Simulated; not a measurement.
The cost of calculations on KCo2Se2

The system is a crystal of composition KCo2Se2. A run at the HSE06 level (5 atoms, 6×6×6 k mesh) took 7.8 min, on 4 threads of an Arm Neoverse V1. Every run below took under ten minutes.

Cell: 5 atoms, space group I4/mmm, edges of 7.225 Å, angles of 148.7°, 148.7° and 44.8°, 20.27 Å³ per atom. Single points with forces, stress, populations and fields on a grid, computed with an electronic-structure code. Settings: plane waves to 420 eV with PAW; a 6×6×6 k mesh; spin-polarised. Each run used 4 threads of an Arm Neoverse V1.

Method  Gap (eV)  Pressure (GPa)  Largest force (eV/Å)  Net moment (μB)  Wall time  Notes
PBE     none      −0.4            0.039                 2.04             6.9 s      started from an earlier run
HSE06   none      9.7             2.847                 5.00             7.8 min    also DOS

No ratio is drawn from the two times, since the runs differ in settings.

The HSE06 run was launched with:
    dft run input.yaml --threads 4 --pin off --max-ram 8192MiB --backend cpu --events-out ev --progress --plain --runs-dir out

Each time is the wall time of a single run on a host shared with other jobs, which makes it rough. The times of the program are those of a development build of December 2026. With spin, its times can include a search for a lower state. Results belong to these settings; their convergence is not shown here.
